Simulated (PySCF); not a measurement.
# How long does B3LYP take for C2H8NPSi?

C2H8NPSi (SMILES C=C[SiH](N)P) has 13 atoms, and is taken here as neutral and with spin multiplicity 1. An NMR calculation at the B3LYP/pcSseg-1 level (139 basis functions) finished in 16 s in PySCF, on 1 thread of an Arm Neoverse N1.

Neighbour distances include: Si–P 2.28 Å, Si–N 1.73 Å, Si–C 1.87 Å, C–C 1.34 Å. NMR calculations, run with PySCF 2.14.0 (with in-house routines). Settings: pcSseg-1 (139 functions); density fitting. Each run used 1 thread of an Arm Neoverse N1.
- OPBE: 25 s; mean C shielding 47.5 ppm, mean H shielding 27.71 ppm, HOMO–LUMO gap 4.10 eV
- PBE: 25 s; mean C shielding 35.9 ppm, mean H shielding 27.71 ppm, HOMO–LUMO gap 3.98 eV
- B3LYP: 16 s; mean C shielding 33.7 ppm, mean H shielding 28.00 ppm, HOMO–LUMO gap 5.74 eV
- BHandHLYP: 17 s; mean C shielding 37.4 ppm, mean H shielding 28.07 ppm, HOMO–LUMO gap 8.34 eV
- PBE0: 17 s; mean C shielding 38.7 ppm, mean H shielding 27.78 ppm, HOMO–LUMO gap 6.18 eV

At the same numerical settings on the same kind of machine, PBE0 took about 0.69 times as long as PBE. A ratio under one can come from fewer iterations or a quieter host.

Each time is the wall time of a single run on a shared host, where other jobs can slow it. The results hold for the settings shown, and need not be converged.
